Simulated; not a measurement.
# How long does CCSDT(Q) take for BSiN?

BSiN has 3 atoms, and is taken here as neutral and with spin multiplicity 1. A run at the CCSDT(Q)/cc-pVDZ level (46 basis functions) finished in 11 s, on 1 thread of an Arm Neoverse V2. Every run below took under a minute.

Neighbour distances: Si–N 1.61 Å, B–Si 1.86 Å. Single points, run with an electronic-structure code. Each one ran with 1 thread of an Arm Neoverse V2.

| Method | Basis | Energy (hartree) | Correlation energy (hartree) | Wall time | Notes |
| --- | --- | --- | --- | --- | --- |
| PBE | cc-pVDZ (46 functions) | −368.58839 | – | 8.5 s | unrestricted |
| revPBE | cc-pVDZ (46 functions) | −368.76353 | – | 8.5 s | unrestricted |
| r²SCAN | cc-pVDZ (46 functions) | −368.75686 | – | 20 s | unrestricted |
| HF | cc-pVDZ (46 functions) | −367.82951 | – | 2.6 s | unrestricted |
| B3LYP | cc-pVDZ (46 functions) | −368.84405 | – | 5.5 s | unrestricted |
| HSE06 | cc-pVDZ (46 functions) | −368.58827 | – | 9.0 s | unrestricted |
| ωB97M-V | cc-pVDZ (46 functions) | −368.77110 | – | 14 s | unrestricted |
| B2PLYP | cc-pVDZ (46 functions) | −368.61377 | – | 11 s | 7 frozen orbitals; unrestricted |
| MP2 | 6-31++G** (61 functions) | −368.10454 | −0.36431 | 1.9 s | 7 frozen orbitals; also forces |
| RPA@PBE | cc-pVDZ (46 functions) | −368.29404 | −0.56173 | 9.5 s | 7 frozen orbitals; unrestricted |
| BCCD(T) | cc-pVDZ (46 functions) | −368.15813 | −0.39975 | 0.48 s | 7 frozen orbitals; no search from other starts |
| CCSDT(Q) | cc-pVDZ (46 functions) | −368.16466 | −0.40628 | 11 s | 7 frozen orbitals |

No ratio to PBE/cc-pVDZ is drawn for the higher levels, because of different settings or searches for a lower state. ⟨S²⟩ of the unrestricted determinant reaches 1.93, against 0.00 for a pure spin state. The T1 diagnostic reaches 0.050, so coupled cluster is less dependable here than usual.

The CCSDT(Q)/cc-pVDZ run was launched with `dft run in.yaml --threads 1 --pin off --events-out ev --progress --plain --max-ram 2393MiB`.

Each time is the wall time of a single run on a shared host, where other jobs can slow it. The program was a development build of December 2026, and later builds may differ in speed. Unless noted, its times include a search for a lower state from other starts. The results hold for the settings shown, and need not be converged.
